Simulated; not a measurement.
# How long does B2PLYP take for C4H12Cl4O2Si?

C4H12Cl4O2Si has 23 atoms, and is taken here with a charge of +1 and with spin multiplicity 2. A run at the B2PLYP/def2-TZVP level (443 basis functions) needed 4.7 s, on one NVIDIA H100 GPU and 2 threads of an AMD EPYC 7R13 (Zen 3), building on an earlier run. Every run below took under ten seconds.

Neighbour distances: Si–Cl 2.17 to 2.18 Å, Si–O 1.98 Å, C–O 1.44 Å, C–H 1.09 to 1.10 Å. Single points, run with an electronic-structure code. Settings: def2-TZVP (443 functions); unrestricted; no search from other starts; density fitting. Hardware for each run: one NVIDIA H100 GPU and 2 threads of an AMD EPYC 7R13 (Zen 3).
- PBE-D4 (started from an earlier run): 3.3 s; energy −2439.15012 hartree
- PBE0-D4: 4.9 s; energy −2439.33080 hartree
- B2PLYP (31 frozen orbitals; started from an earlier run): 4.7 s; energy −2439.47914 hartree

No ratio to PBE-D4 is drawn for PBE0-D4 or B2PLYP, because of different settings or a start from an earlier run.

The B2PLYP run was launched with `dft run in.yaml --threads 2 --pin off --events-out ev --progress --plain --max-ram 22528MiB --backend cuda --devices 0, --max-vram 18GiB`.

Times are wall-clock times, each measured once on a shared host, where other jobs can slow it. Other jobs may have used the GPU too. The times of the program are those of a development build of December 2026. Results belong to these settings; their convergence is not shown here.
